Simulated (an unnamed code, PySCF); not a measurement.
Timings for C3H7GeN: r²SCAN, CCSD(T) and more

C3H7GeN (SMILES C=[CH][GeH2][CH]=N) has 12 atoms, and is taken here as neutral and with spin multiplicity 1. A run at the CCSD(T)/def2-SVP level (123 basis functions) took 19 s in the unnamed code, on 2 threads of an Intel Xeon at 2.7 GHz.

Neighbour distances include: Ge–C 1.95 to 1.99 Å, C–N 1.27 Å, C–C 1.34 Å, Ge–H 1.55 Å. Single points, run with the unnamed code. Each one ran with 2 threads of an Intel Xeon at 2.7 GHz.

Method   Basis                       Energy (hartree)  Correlation energy (hartree)  Wall time  Notes
MP2      def2-TZVPP (270 functions)  −2248.44756       −0.94525                      12 s       13 frozen orbitals
CCSD(T)  def2-SVP (123 functions)    −2247.90881       −0.86812                      19 s       13 frozen orbitals

No ratio is drawn from the two times, since the runs differ in settings.

Another geometry was used too. Neighbour distances include: Ge–C 1.95 to 1.98 Å, C–N 1.25 Å, C–C 1.32 Å, Ge–H 1.51 Å. TDDFT calculation with polarisability, computed with PySCF 2.14.0 (with in-house routines). Settings: def2-SVPD (174 functions); density fitting; PBE0 (6 singlets and 2 triplets). Result: lowest singlet excitation 4.30 eV, HOMO–LUMO gap 6.21 eV.

Another geometry was used too. Neighbour distances include: Ge–C 1.95 to 2.00 Å, C–N 1.25 Å, C–C 1.32 Å, Ge–H 1.51 Å. Single point, computed with the unnamed code. Settings: def2-SVP (123 functions); no search from other starts. r²SCAN-D4 took 1.9 s on 2 threads of an Intel Xeon at 2.7 GHz. Result: energy −2249.71351 hartree.

The CCSD(T)/def2-SVP run was launched with:
    dft run input.yaml --threads 2 --pin off --max-ram 4350MiB --events-out events.jsonl --progress --plain --runs-dir runs

Each time is the wall time of a single run on a shared host, where other jobs can slow it. The times of the unnamed code are those of a development build of December 2026. Unless noted, its times include a search for a lower state from other starts. Results belong to these settings; their convergence is not shown here.
